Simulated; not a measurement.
# What PBE and CCSD(T) cost for ReO4

ReO4 has 5 atoms, and is taken here with a charge of −1 and with spin multiplicity 1. A run at the CCSD(T)/def2-TZVPD level (203 basis functions) took 8.5 s, on 4 threads of an AMD EPYC 9R45 (Zen 5), building on an earlier run.

Neighbour distances: Re–O 1.73 Å. Single points, run with an electronic-structure code. Settings: def2-TZVPD (203 functions); no search from other starts; core potential; started from an earlier run. Each run used 4 threads of an AMD EPYC 9R45 (Zen 5).

| Method | Energy (hartree) | Correlation energy (hartree) | HOMO–LUMO gap (eV) | Wall time | Notes |
| --- | --- | --- | --- | --- | --- |
| LDA | −377.40475 | – | 5.01 | 0.50 s |  |
| PBE-D4 | −379.37616 | – | 4.98 | 0.75 s |  |
| r²SCAN-D4 | −379.51257 | – | 5.37 | 1.2 s |  |
| HF | −377.22505 | – | 12.76 | 0.60 s |  |
| B3LYP-D4 | −379.61859 | – | 6.72 | 1.1 s |  |
| CAM-B3LYP-D4 | −379.43464 | – | 9.56 | 1.1 s |  |
| r²SCAN0-D4 | −379.35102 | – | 7.50 | 1.4 s |  |
| PBE-QIDH | −379.07924 | – | – | 2.0 s | 4 frozen orbitals |
| RPA@PBE | −379.20853 | −2.07972 | – | 1.9 s | 4 frozen orbitals |
| CCSD(T) | −378.72702 | −1.50196 | – | 8.5 s | 4 frozen orbitals |

No ratio to PBE-D4 is drawn for the higher levels, because of a start from an earlier run.

The CCSD(T) run was launched with `dft run in.yaml --threads 4 --pin off --events-out ev --progress --plain --max-ram 3916MiB`.

Times are wall-clock times, each measured once on a shared host, where other jobs can slow it. The times of the program are those of a development build of December 2026. Results belong to these settings; their convergence is not shown here.
